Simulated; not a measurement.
# Timings for As3P2: PBE, CCSD(T) and more

As3P2 has 5 atoms, and is taken here with a charge of +1 and with spin multiplicity 1. A run at the CCSD(T)/def2-SVP level (132 basis functions) finished in 16 s, on 4 threads of an Arm Neoverse V1, building on an earlier run. Every run below took under a minute.

Neighbour distances: As–As 2.46 to 2.60 Å, As–P 2.35 to 2.45 Å, P–P 2.23 Å. Single points, computed with an electronic-structure code. Each run used 4 threads of an Arm Neoverse V1.

| Method | Basis | Energy (hartree) | Correlation energy (hartree) | HOMO–LUMO gap (eV) | Wall time | Notes |
| --- | --- | --- | --- | --- | --- | --- |
| PBE-D4 | def2-TZVP (218 functions) | −7388.90332 | – | 2.44 | 2.8 s | no search from other starts; started from an earlier run |
| r²SCAN-D4 | def2-TZVP (218 functions) | −7390.10858 | – | 2.65 | 8.0 s | no search from other starts; started from an earlier run; also forces |
| HF | def2-TZVP (218 functions) | −7383.90645 | – | 9.20 | 7.5 s | no search from other starts; started from an earlier run |
| B3LYP-D4 | 6-31G (107 functions) | −7389.08875 | – | 3.67 | 2.1 s | no search from other starts |
| HSE06-D4 | def2-TZVP (218 functions) | −7389.12157 | – | 3.34 | 7.5 s | no search from other starts; started from an earlier run |
| PBE0-D4 | def2-TZVP (218 functions) | −7389.12850 | – | 4.09 | 8.5 s | no search from other starts; started from an earlier run |
| B2PLYP | def2-SVP (132 functions) | −7387.69891 | – | – | 9.5 s | 37 frozen orbitals; also forces |
| MP2 | def2-TZVP (218 functions) | −7384.96500 | −1.05846 | – | 6.5 s | 37 frozen orbitals; no search from other starts; started from an earlier run |
| RPA@PBE | def2-TZVP (218 functions) | −7385.38579 | −1.56944 | – | 7.0 s | 37 frozen orbitals; no search from other starts; started from an earlier run |
| CCSD(T) | def2-SVP (132 functions) | −7383.76923 | −0.95131 | – | 16 s | 37 frozen orbitals; no search from other starts; started from an earlier run |

No ratio to PBE-D4/def2-TZVP is drawn for the higher levels, because of different settings or a start from an earlier run.

The CCSD(T)/def2-SVP run was launched with `dft run in.yaml --threads 4 --pin off --events-out ev --progress --plain --max-ram 8704MiB`.

Times are wall-clock times, each measured once on a shared host, where other jobs can slow it. The program was a development build of December 2026, and later builds may differ in speed. Unless noted, its times include a search for a lower state from other starts. Results belong to these settings; their convergence is not shown here.
